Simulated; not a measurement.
# How long does r²SCAN take for C2H4B?

C2H4B (SMILES [BH-]1=CC1) has 7 atoms, and is taken here with a charge of −1 and with spin multiplicity 1. A run at the r²SCAN-D4/def2-SVPD level (92 basis functions) needed 0.74 s, on 1 thread of an Intel Xeon 6975P-C (Granite Rapids). Every run below took under ten seconds.

Neighbour distances: C–C 1.51 Å, B–C 1.40 to 1.59 Å, C–H 1.09 to 1.12 Å, B–H 1.19 Å. Single points, computed with an electronic-structure code. Hardware for each run: 1 thread of an Intel Xeon 6975P-C (Granite Rapids).

| Method | Basis | Energy (hartree) | Wall time | Notes |
| --- | --- | --- | --- | --- |
| r²SCAN-D4 | def2-SVPD (92 functions) | −103.25272 | 0.74 s | no search from other starts |
| HF | STO-3G (19 functions) | −101.24844 | 0.06 s |  |

No cost ratio is given, since the runs differ in settings.

The r²SCAN-D4/def2-SVPD run was launched with `dft run input.yaml --threads 1 --pin off --max-ram 2610MiB --events-out events.jsonl --progress --plain --runs-dir runs`.

Times are wall-clock times, each measured once on a shared host, where other jobs can slow it. The program was a development build of December 2026, and later builds may differ in speed. Unless noted, its times include a search for a lower state from other starts. The results hold for the settings shown, and need not be converged.
